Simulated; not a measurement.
# Timings for C2H3S2: PBE, CCSD(T) and more

C2H3S2 has 7 atoms, and is taken here with a charge of +1 and with spin multiplicity 1. A run at the CCSD(T)/def2-TZVPP level (188 basis functions) needed 37 s, on 2 threads of an Arm Neoverse V2. Every run below took under a minute.

Neighbour distances include: S–S 2.36 Å, C–S 1.69 to 1.86 Å, C–C 1.34 Å, S–H 1.35 Å. Single points, computed with an electronic-structure code. Settings: def2-TZVPP (188 functions). Hardware for each run: 2 threads of an Arm Neoverse V2.

| Method | Energy (hartree) | Correlation energy (hartree) | HOMO–LUMO gap (eV) | Wall time | Notes |
| --- | --- | --- | --- | --- | --- |
| PBE-D4 | −873.58693 | – | – | 1.8 s |  |
| r²SCAN-D4 | −873.91635 | – | – | 3.8 s |  |
| B3LYP-D4 | −874.05714 | – | – | 2.3 s |  |
| PBE0-D4 | −873.64393 | – | 4.27 | 2.6 s |  |
| ωB97M-V | −873.93451 | – | – | 7.5 s |  |
| CCSD(T) | −872.89113 | −0.72861 | – | 37 s | 12 frozen orbitals |

At the same numerical settings on the same kind of machine, r²SCAN-D4 took about 2.1 times as long as PBE-D4, ωB97M-V about 4.2 times and CCSD(T) about 21 times.

The CCSD(T) run was launched with `dft run in.yaml --threads 2 --pin off --events-out ev --progress --plain --max-ram 4352MiB`.

Each time is the wall time of a single run on a shared host, where other jobs can slow it. The times of the program are those of a development build of December 2026. Unless noted, its times include a search for a lower state from other starts. The results hold for the settings shown, and need not be converged.
